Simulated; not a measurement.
Timings for MgNHS: HF and r²SCAN

MgNHS has 4 atoms, and is taken here as neutral and with spin multiplicity 1. A run at the r²SCAN-D4/def2-SVP level (55 basis functions) needed 2.3 s, on 1 thread of an Intel Xeon at 2.5 GHz (Skylake/Cascade Lake).

Neighbour distances: N–S 1.56 Å, Mg–N 1.92 Å, S–H 1.41 Å. Single points, computed with an electronic-structure code. Hardware for each run: 1 thread of an Intel Xeon at 2.5 GHz (Skylake/Cascade Lake).

Method     Basis                    Energy (hartree)  Wall time  Notes
r²SCAN-D4  def2-SVP (55 functions)  −653.21222        2.3 s      no search from other starts
HF         STO-3G (24 functions)    −644.41410        0.31 s

No ratio is drawn from the two times, since the runs differ in settings.

The r²SCAN-D4/def2-SVP run was launched with:
    dft run input.yaml --threads 1 --pin off --max-ram 2610MiB --events-out events.jsonl --progress --plain --runs-dir runs

Times are wall-clock times, each measured once on a host shared with other jobs, which makes it rough. The times of the program are those of a development build of December 2026. Unless noted, its times include a search for a lower state from other starts. The results hold for the settings shown, and need not be converged.
